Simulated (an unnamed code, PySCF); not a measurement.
# C3H5NS2Si: results and run times by method

C3H5NS2Si (SMILES N#C[SiH]1SCCS1) has 12 atoms, and is taken here as neutral and with spin multiplicity 1. A run at the CCSD(T)/def2-SVP level (135 basis functions) finished in 12 s in the unnamed code, on 4 threads of an Arm Neoverse V2.

Neighbour distances include: Si–S 2.14 to 2.15 Å, C–S 1.85 Å, Si–C 1.86 Å, C–N 1.16 Å. Single points, computed with the unnamed code. Each one ran with 4 threads of an Arm Neoverse V2.
- MP2 (def2-TZVPP, 320 functions; 19 frozen orbitals): 6.6 s; energy −1256.25234 hartree, correlation energy −1.13395 hartree
- CCSD(T) (def2-SVP, 135 functions; 19 frozen orbitals): 12 s; energy −1255.53743 hartree, correlation energy −0.99781 hartree

No cost ratio is given, since the runs differ in settings.

Another geometry was used too. Neighbour distances include: Si–S 2.14 Å, C–S 1.83 Å, Si–C 1.86 Å, C–N 1.14 Å. TDDFT calculation with polarisability, run with PySCF 2.14.0 (with in-house routines). Settings: def2-SVPD (198 functions); density fitting; PBE0 (6 singlets and 2 triplets). Result: lowest singlet excitation 5.01 eV, HOMO–LUMO gap 6.29 eV.

Neighbour distances include: Si–S 2.14 Å, C–S 1.83 Å, Si–C 1.86 Å, C–N 1.14 Å. Single point, computed with the unnamed code. Settings: def2-SVP (135 functions); no search from other starts. r²SCAN-D4 took 1.7 s on 4 threads of an Arm Neoverse V2. Result: energy −1257.35796 hartree.

The CCSD(T)/def2-SVP run was launched with `dft run input.yaml --threads 4 --pin off --max-ram 7830MiB --events-out events.jsonl --progress --plain --runs-dir runs`.

Times are wall-clock times, each measured once on a shared host, where other jobs can slow it. The unnamed code was a development build of December 2026, and later builds may differ in speed. Unless noted, its times include a search for a lower state from other starts. The results hold for the settings shown, and need not be converged.
